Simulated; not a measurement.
# How long does CCSD(T) take for C5F3O5PW?

C5F3O5PW (SMILES [O+]#[C][W-6]([C]#[O+])([C]#[O+])([C]#[O+])([C]#[O+])[P+](F)(F)F) has 15 atoms, and is taken here as neutral and with spin multiplicity 1. A run at the CCSD(T)/def2-TZVPP level (501 basis functions) took 3.2 min, on one NVIDIA H100 GPU and 4 threads of an AMD EPYC 7R13 (Zen 3).

Neighbour distances: W–P 2.38 Å, W–C 2.05 to 2.06 Å, P–F 1.56 Å, C–O 1.14 Å. Single points, run with an electronic-structure code. Settings: core potential. Hardware for each run: one NVIDIA H100 GPU and 4 threads of an AMD EPYC 7R13 (Zen 3).

| Method | Basis | Energy (hartree) | Correlation energy (hartree) | HOMO–LUMO gap (eV) | Dipole (D) | Wall time | Notes |
| --- | --- | --- | --- | --- | --- | --- | --- |
| LDA | def2-TZVPP (501 functions) | −1267.72338 | – | 3.54 | – | 3.3 s |  |
| BLYP-D4 | def2-TZVPP (501 functions) | −1275.25010 | – | 3.49 | – | 3.2 s |  |
| B97M-V | def2-TZVPP (501 functions) | −1275.00040 | – | 3.77 | – | 4.6 s |  |
| r²SCAN-D4 | def2-TZVPP (501 functions) | −1274.93503 | – | 3.83 | 0.21 | 6.5 s | also forces |
| HSE06-D4 | def2-TZVPP (501 functions) | −1274.23158 | – | 4.51 | – | 3.9 s |  |
| PBE0-D4 | def2-TZVPP (501 functions) | −1274.27517 | – | 5.24 | – | 6.5 s |  |
| ωB97X-V | def2-TZVPP (501 functions) | −1274.91049 | – | 9.06 | – | 8.0 s |  |
| PBE-QIDH | def2-TZVPP (501 functions) | −1273.96549 | – | – | – | 4.5 s | 18 frozen orbitals |
| MP2 | def2-QZVPP (892 functions) | −1273.38921 | −3.60534 | – | – | 12 s | 18 frozen orbitals |
| RPA@PBE | def2-TZVPP (501 functions) | −1274.33836 | −4.81304 | – | – | 4.5 s | 18 frozen orbitals |
| CCSD(T) | def2-TZVPP (501 functions) | −1273.12307 | −3.38842 | – | – | 3.2 min | 18 frozen orbitals |

No ratio to LDA/def2-TZVPP is drawn for the higher levels, because of different settings or a GPU on a shared host.

The CCSD(T)/def2-TZVPP run was launched with `dft run in.yaml --threads 4 --pin off --events-out ev --progress --plain --max-ram 46080MiB --backend cuda --devices 0, --max-vram 37GiB`.

Times are wall-clock times, each measured once on a shared host, where other jobs can slow it. Other jobs may have used the GPU too. The program was a development build of December 2026, and later builds may differ in speed. Unless noted, its times include a search for a lower state from other starts. The results hold for the settings shown, and need not be converged.
